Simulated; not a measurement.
Au3Te2: results and run times by method

Au3Te2 has 5 atoms, and is taken here as neutral and with spin multiplicity 2. A run at the RPA@PBE/def2-TZVP level (220 basis functions) took 20 s, on 4 threads of an Intel Xeon Platinum 8259CL (Cascade Lake), building on an earlier run. Every run below took under five minutes.

Neighbour distances: Au–Au 2.72 Å, Au–Te 2.64 to 2.66 Å, Te–Te 3.22 Å. Single points, computed with an electronic-structure code. Settings: def2-TZVP (220 functions); unrestricted; no search from other starts; core potential; started from an earlier run. Each run used 4 threads of an Intel Xeon Platinum 8259CL (Cascade Lake).

Method        Energy (hartree)  Correlation energy (hartree)  Dipole (D)  Wall time  Notes
LDA           −942.06921        –                             –           5.0 s
PBE-D4        −943.52438        –                             1.62        8.5 s      also forces
r²SCAN-D4     −943.77516        –                             –           19 s
CAM-B3LYP-D4  −943.21716        –                             –           90 s
PBE0-D4       −943.39824        –                             –           16 s
B2PLYP        −942.43600        –                             –           35 s       8 frozen orbitals
MP2           −940.67524        −2.20452                      –           27 s       8 frozen orbitals
RPA@PBE       −941.15096        −2.81320                      –           20 s       8 frozen orbitals

No ratio to PBE-D4 is drawn for the higher levels, since the runs differ in settings. ⟨S²⟩ of the unrestricted determinant reaches 1.23, against 0.75 for a pure spin state.

The RPA@PBE run was launched with:
    dft run in.yaml --threads 4 --pin off --events-out ev --progress --plain --max-ram 4787MiB

Times are wall-clock times, each measured once on a shared host, where other jobs can slow it. The times of the program are those of a development build of December 2026. Results belong to these settings; their convergence is not shown here.
